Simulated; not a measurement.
# InSnSi2H3 at 2 levels of theory: results, times and hardware

InSnSi2H3 has 7 atoms, and is taken here with a charge of +1 and with spin multiplicity 2. A run at the r²SCAN-D4/def2-SVP level (103 basis functions) finished in 7.2 s, on 2 threads of an Intel Xeon Platinum 8259CL (Cascade Lake).

Neighbour distances: Sn–Si 2.77 Å, Si–Si 2.33 Å, Sn–H 2.12 Å, Si–H 1.52 Å. No bond of normal length joins In, SnSi2H2 and H, which come within 2.36 Å. Single points, run with an electronic-structure code. Settings: unrestricted. Hardware for each run: 2 threads of an Intel Xeon Platinum 8259CL (Cascade Lake).
- r²SCAN-D4 (def2-SVP, 103 functions; no search from other starts; core potential): 7.2 s; energy −984.74622 hartree
- HF (STO-3G, 75 functions): 45 s; energy −12218.68179 hartree

No ratio is drawn from the two times, since the runs differ in settings. ⟨S²⟩ of the unrestricted determinant reaches 2.10, against 0.75 for a pure spin state.

The r²SCAN-D4/def2-SVP run was launched with `dft run input.yaml --threads 2 --pin off --max-ram 4350MiB --events-out events.jsonl --progress --plain --runs-dir runs`.

Each time is the wall time of a single run on a host shared with other jobs, which makes it rough. The times of the program are those of a development build of December 2026. Unless noted, its times include a search for a lower state from other starts. Results belong to these settings; their convergence is not shown here.
